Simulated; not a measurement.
# The cost of calculations on C5H5ClO2S

C5H5ClO2S (SMILES O=CC1C=C(Cl)S(=O)C1) has 14 atoms, and is taken here as neutral and with spin multiplicity 1. A run at the CCSD(T)/def2-SVP level (159 basis functions) needed 75 s, on 4 threads of an Arm Neoverse V1. Every run below took under five minutes.

Neighbour distances include: S–O 1.51 Å, C–Cl 1.72 Å, C–S 1.85 to 1.86 Å, C–O 1.20 Å. Single points, run with an electronic-structure code. Hardware for each run: 4 threads of an Arm Neoverse V1.

| Method | Basis | Energy (hartree) | Correlation energy (hartree) | Wall time | Notes |
| --- | --- | --- | --- | --- | --- |
| MP2 | def2-TZVPP (371 functions) | −1200.71272 | −1.63624 | 19 s | 17 frozen orbitals |
| CCSD(T) | def2-SVP (159 functions) | −1199.75505 | −1.40529 | 75 s | 17 frozen orbitals |

No cost ratio is given, since the runs differ in settings.

Another geometry was used too. Neighbour distances include: S–O 1.46 Å, C–Cl 1.70 Å, C–S 1.85 to 1.86 Å, C–O 1.19 Å. Single point, run with an electronic-structure code. Settings: def2-SVP (159 functions); no search from other starts. r²SCAN-D4 took 3.3 s on 4 threads of an Arm Neoverse V1. Result: energy −1201.52212 hartree.

The CCSD(T)/def2-SVP run was launched with `dft run input.yaml --threads 4 --pin off --max-ram 7830MiB --events-out events.jsonl --progress --plain --runs-dir runs`.

Times are wall-clock times, each measured once on a host shared with other jobs, which makes it rough. The times of the program are those of a development build of December 2026. Unless noted, its times include a search for a lower state from other starts. Results belong to these settings; their convergence is not shown here.
